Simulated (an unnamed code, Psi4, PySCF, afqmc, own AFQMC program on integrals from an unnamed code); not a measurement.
# CH6Si at 21 levels of theory: results, times and hardware

CH6Si has 8 atoms, and is taken here as neutral and with spin multiplicity 1. A run at the CCSDT(Q)/cc-pV(T+d)Z level (153 basis functions) needed 53 s in the unnamed code, on one NVIDIA H100 GPU and 2 threads of an AMD EPYC 7R13 (Zen 3).

Neighbour distances: Si–C 1.88 Å, Si–H 1.49 Å, C–H 1.09 Å. Single points, computed with the unnamed code.

| Method | Basis | Energy (hartree) | Correlation energy (hartree) | HOMO–LUMO gap (eV) | Dipole (D) | Wall time | Hardware | Notes |
| --- | --- | --- | --- | --- | --- | --- | --- | --- |
| LDA | cc-pV(T+d)Z (153 functions) | −329.64186 | – | – | – | 2.2 s | 1 × NVIDIA H100 + 2 threads, AMD EPYC 7R13 (Zen 3) |  |
| PBE | cc-pV(T+d)Z (153 functions) | −331.01140 | – | 7.87 | – | 2.0 s | 1 × NVIDIA H100 + 2 threads, AMD EPYC 7R13 (Zen 3) |  |
| B97M-V | cc-pV(T+d)Z (153 functions) | −331.16097 | – | – | – | 2.1 s | 1 × NVIDIA H100 + 2 threads, AMD EPYC 7R13 (Zen 3) |  |
| r²SCAN | cc-pV(T+d)Z (153 functions) | −331.17749 | – | – | 0.84 | 2.7 s | 1 × NVIDIA H100 + 2 threads, AMD EPYC 7R13 (Zen 3) | also forces |
| HF | cc-pV(T+d)Z (153 functions) | −330.32563 | – | – | – | 1.5 s | 1 thread, AMD EPYC 7R13 (Zen 3) | unrestricted |
| B3LYP | cc-pV(T+d)Z (153 functions) | −331.26521 | – | – | – | 1.8 s | 1 × NVIDIA H100 + 2 threads, AMD EPYC 7R13 (Zen 3) |  |
| HSE06 | cc-pV(T+d)Z (153 functions) | −331.04514 | – | – | – | 3.4 s | 1 × NVIDIA H100 + 2 threads, AMD EPYC 7R13 (Zen 3) |  |
| ωB97X-V | cc-pV(T+d)Z (153 functions) | −331.17595 | – | – | – | 2.6 s | 1 × NVIDIA H100 + 2 threads, AMD EPYC 7R13 (Zen 3) |  |
| B2PLYP | cc-pV(T+d)Z (153 functions) | −331.06811 | – | – | – | 1.7 s | 1 × NVIDIA H100 + 2 threads, AMD EPYC 7R13 (Zen 3) | 6 frozen orbitals |
| RPA@PBE | cc-pV(T+d)Z (153 functions) | −330.90290 | −0.60141 | – | – | 3.0 s | 1 × NVIDIA H100 + 2 threads, AMD EPYC 7R13 (Zen 3) | 6 frozen orbitals |
| SC-NEVPT2(8,8) | cc-pV(T+d)Z (153 functions) | −330.63382 | – | – | – | 5.0 s | 1 × NVIDIA H100 + 2 threads, AMD EPYC 7R13 (Zen 3) | frozen core |
| CCSD(T) | cc-pV(T+d)Z (153 functions) | −330.69425 | −0.36861 | – | – | 8.5 s | 1 × NVIDIA H100 + 5 threads, AMD EPYC 7R13 (Zen 3) | 6 frozen orbitals |
| CCSD(T) | cc-pV(Q+d)Z (299 functions) | −330.71840 | −0.38639 | – | – | 5.5 s | 1 × NVIDIA H100 + 2 threads, AMD EPYC 7R13 (Zen 3) | 6 frozen orbitals |
| BCCD(T) | cc-pV(T+d)Z (153 functions) | −330.69431 | −0.36867 | – | – | 2.5 s | 1 × NVIDIA H100 + 2 threads, AMD EPYC 7R13 (Zen 3) | 6 frozen orbitals |
| CCSDT(Q) | cc-pV(T+d)Z (153 functions) | −330.69556 | −0.36992 | – | – | 53 s | 1 × NVIDIA H100 + 2 threads, AMD EPYC 7R13 (Zen 3) | 6 frozen orbitals |
| CCSDTQ | 6-31G* (46 functions) | −330.52881 | −0.25658 | – | – | 18 s | 1 × NVIDIA H100 + 2 threads, AMD EPYC 7R13 (Zen 3) | 6 frozen orbitals |
| full CI | STO-3G (20 functions) | −326.64122 | – | – | – | 20 s | 1 thread, AMD EPYC 7R13 (Zen 3) | 6 frozen orbitals |

No ratio to PBE/cc-pV(T+d)Z is drawn for the higher levels, because of different hardware or settings or a GPU on a shared host. CCSDT(Q)/cc-pV(T+d)Z lies 1.31 millihartree below CCSD(T)/cc-pV(T+d)Z.

Another geometry was used too. Neighbour distances: Si–C 1.87 Å, Si–H 1.49 Å, C–H 1.09 Å. Single points, run with PySCF 2.14.0. Settings: def2-TZVP (104 functions).

| Method | Energy (hartree) | Correlation energy (hartree) | HOMO–LUMO gap (eV) | Dipole (D) | Hardware | Notes |
| --- | --- | --- | --- | --- | --- | --- |
| PBE | −331.00694 | – | 7.82 | 0.86 | 1 thread, Arm Neoverse V2 |  |
| r²SCAN | −331.17131 | – | 8.71 | 0.87 | 1 thread, Arm Neoverse V2 |  |
| B3LYP | −331.26020 | – | 9.43 | 0.81 | 1 thread, Arm Neoverse V2 |  |
| B2PLYP | −331.05723 | – | – | – | 1 thread, Arm Neoverse V2 | 6 frozen orbitals |
| G₀W₀@BP86 | – | – | 13.62 | – | 1 thread, Arm Neoverse V1 |  |
| CCSD(T) | −330.67219 | −0.35232 | – | – | 1 thread, Arm Neoverse V2 | 6 frozen orbitals |

The GW gap is that between quasiparticle levels.

The geometry is the same as just above. Single points, run with Psi4 1.11. Settings: def2-TZVP (104 functions).

| Method | Energy (hartree) | Correlation energy (hartree) | HOMO–LUMO gap (eV) | Dipole (D) | Hardware | Notes |
| --- | --- | --- | --- | --- | --- | --- |
| PBE | −331.00694 | – | 7.82 | 0.86 | 1 thread, Intel Xeon 6975P-C (Granite Rapids) |  |
| r²SCAN | −331.17129 | – | 8.71 | 0.87 | 1 thread, Intel Xeon 6975P-C (Granite Rapids) |  |
| HF | −330.31987 | – | 15.65 | 0.76 | 1 thread, Intel Xeon Platinum 8375C (Ice Lake) | also forces |
| B3LYP | −331.26020 | – | 9.43 | 0.81 | 1 thread, Intel Xeon 6975P-C (Granite Rapids) |  |
| B2PLYP | −331.05718 | – | – | – | 1 thread, AMD EPYC 7R43 (Zen 3) | 6 frozen orbitals; density fitting for correlation |
| MP2 | −330.61991 | −0.30005 | – | – | 1 thread, Intel Xeon Platinum 8375C (Ice Lake) | 6 frozen orbitals |
| MP3 | −330.65627 | −0.33640 | – | – | 1 thread, AMD EPYC 7R43 (Zen 3) | 6 frozen orbitals |
| CCSD | −330.66168 | −0.34182 | – | – | 1 thread, Intel Xeon Platinum 8375C (Ice Lake) | 6 frozen orbitals |

MP2 gives 88 % of the correlation energy of CCSD.

Neighbour distances: Si–C 1.87 Å, Si–H 1.49 Å, C–H 1.09 Å. Single point, run with afqmc (an in-house AFQMC program). Settings: cc-pVDZ (62 functions); 14 correlated electrons; integrals made beforehand; AFQMC/HF (phaseless, with the HF trial state; statistical error 2.16 millihartree) on 1 thread of an Arm Neoverse V1. Result: energy −330.60163 hartree.

The CCSDT(Q)/cc-pV(T+d)Z run was launched with `dft run in.yaml --threads 2 --pin off --events-out ev --progress --plain --max-ram 49920MiB --backend cuda --devices 0, --max-vram 37GiB`.

Each time is the wall time of a single run on a shared host, where other jobs can slow it. Other jobs may have used the GPU too. The times of the unnamed code are those of a development build of December 2026. Unless noted, its times include a search for a lower state from other starts. Results belong to these settings; their convergence is not shown here.
